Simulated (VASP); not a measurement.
# The cost of calculations on Sr2CdPbBr

The system is a crystal of composition Sr2CdPbBr. A run at the r²SCAN-D4 level (10 atoms, 5×5×2 k mesh) needed 22 min in VASP, with 1 MPI rank on an AMD EPYC (Zen 5).

Cell: 10 atoms, space group C2/m, edges of 4.175, 7.068 and 9.974 Å, angles of 89°, 90° and 107.2°, 28.11 Å³ per atom. Single points with forces and stress, computed with VASP 6.6.1. Settings: a 5×5×2 k mesh; no spin polarisation.

| Method | Basis | Gap (eV) | Pressure (GPa) | Largest force (eV/Å) | Wall time | Hardware | Notes |
| --- | --- | --- | --- | --- | --- | --- | --- |
| RPBE | PAW (Br, Cd, Pb_d, Sr_sv), 500 eV | none | 22.2 | 4.062 | 4.8 min | 1 MPI rank, AMD EPYC 7R13 (Zen 3) | also fields on a grid |
| r²SCAN-D4 | PAW (Br, Cd, Pb_d, Sr_sv), 550 eV | none | 19.6 | 3.932 | 22 min | 1 MPI rank, AMD EPYC (Zen 5) |  |

No cost ratio is given, since the runs differ in hardware and settings. The forces show that the atoms are well away from equilibrium. The time of r²SCAN-D4 includes a first step with PBE, which took 6.8 min.

Each step of the r²SCAN-D4 run was launched with `mpirun -np 1 vasp_std > vasp.out`.

Each time is the wall time of a single run on a host shared with other jobs, which makes it rough. Results belong to these settings; their convergence is not shown here.
